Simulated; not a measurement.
The cost of calculations on Ba4S3

Ba4S3 has 7 atoms, and is taken here with a charge of +1 and with spin multiplicity 2. A run at the RPA@PBE/def2-TZVP level (271 basis functions) finished in 24 s, on 4 threads of an Arm Neoverse V2, building on an earlier run.

Neighbour distances: Ba–Ba 4.20 to 5.34 Å, Ba–S 2.72 to 3.07 Å. Single points, computed with an electronic-structure code. Settings: def2-TZVP (271 functions); unrestricted; no search from other starts; core potential; started from an earlier run. Hardware for each run: 4 threads of an Arm Neoverse V2.

Method     Energy (hartree)  Correlation energy (hartree)  Wall time  Notes
BLYP-D4    −1296.71781       –                             17 s
revPBE-D4  −1296.77955       –                             16 s
r²SCAN-D4  −1296.77715       –                             40 s
PBE0-D4    −1296.39517       –                             32 s
MP2        −1294.52456       −1.17157                      13 s       15 frozen orbitals
RPA@PBE    −1295.17452       −1.89969                      24 s       15 frozen orbitals

No ratio to BLYP-D4 is drawn for the higher levels, because of a start from an earlier run.

The RPA@PBE run was launched with:
    dft run in.yaml --threads 4 --pin off --events-out ev --progress --plain --max-ram 4787MiB

Times are wall-clock times, each measured once on a host shared with other jobs, which makes it rough. The program was a development build of December 2026, and later builds may differ in speed. Results belong to these settings; their convergence is not shown here.
